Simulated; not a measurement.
# The cost of calculations on CH6BFInN

CH6BFInN has 11 atoms, and is taken here as neutral and with spin multiplicity 1. A run at the CCSD(T)/def2-TZVPP level (258 basis functions) finished in 5.1 min, on 4 threads of an Arm Neoverse V1. Every run below took under ten minutes.

Neighbour distances include: In–F 2.37 Å, In–N 2.10 Å, C–F 1.44 Å, B–N 1.38 Å. Single points, run with an electronic-structure code. Settings: core potential. Each run used 4 threads of an Arm Neoverse V1.

| Method | Basis | Energy (hartree) | Correlation energy (hartree) | HOMO–LUMO gap (eV) | Dipole (D) | Wall time | Notes |
| --- | --- | --- | --- | --- | --- | --- | --- |
| LDA | def2-TZVPP (258 functions) | −409.33636 | – | 4.61 | – | 1.5 s |  |
| revPBE-D4 | def2-TZVPP (258 functions) | −411.41125 | – | 4.80 | – | 2.3 s |  |
| B97M-V | def2-TZVPP (258 functions) | −411.38853 | – | 5.10 | – | 13 s |  |
| r²SCAN-D4 | def2-TZVPP (258 functions) | −411.37351 | – | 5.37 | 0.48 | 6.0 s | also forces |
| HSE06-D4 | def2-TZVPP (258 functions) | −411.15931 | – | 5.95 | – | 3.8 s |  |
| PBE0-D4 | def2-TZVPP (258 functions) | −411.17273 | – | 6.70 | – | 3.5 s |  |
| ωB97X-V | def2-TZVPP (258 functions) | −411.32930 | – | 10.75 | – | 9.5 s |  |
| PBE-QIDH | def2-TZVPP (258 functions) | −410.93365 | – | – | – | 7.0 s | 8 frozen orbitals |
| MP2 | def2-QZVPP (490 functions) | −410.54693 | −1.27051 | – | – | 26 s | 8 frozen orbitals |
| RPA@PBE | def2-TZVPP (258 functions) | −410.80743 | −1.61272 | – | – | 8.0 s | 8 frozen orbitals |
| CCSD(T) | def2-TZVPP (258 functions) | −410.35590 | −1.09124 | – | – | 5.1 min | 8 frozen orbitals |

At the same numerical settings on the same kind of machine, PBE-QIDH/def2-TZVPP took about 4.7 times as long as LDA/def2-TZVPP, RPA@PBE/def2-TZVPP about 5.3 times and CCSD(T)/def2-TZVPP about 200 times. No ratio to LDA/def2-TZVPP is drawn for r²SCAN-D4/def2-TZVPP or MP2/def2-QZVPP, since the runs differ in settings.

The CCSD(T)/def2-TZVPP run was launched with `dft run in.yaml --threads 4 --pin off --events-out ev --progress --plain --max-ram 10444MiB`.

Each time is the wall time of a single run on a host shared with other jobs, which makes it rough. The times of the program are those of a development build of December 2026. Unless noted, its times include a search for a lower state from other starts. The results hold for the settings shown, and need not be converged.
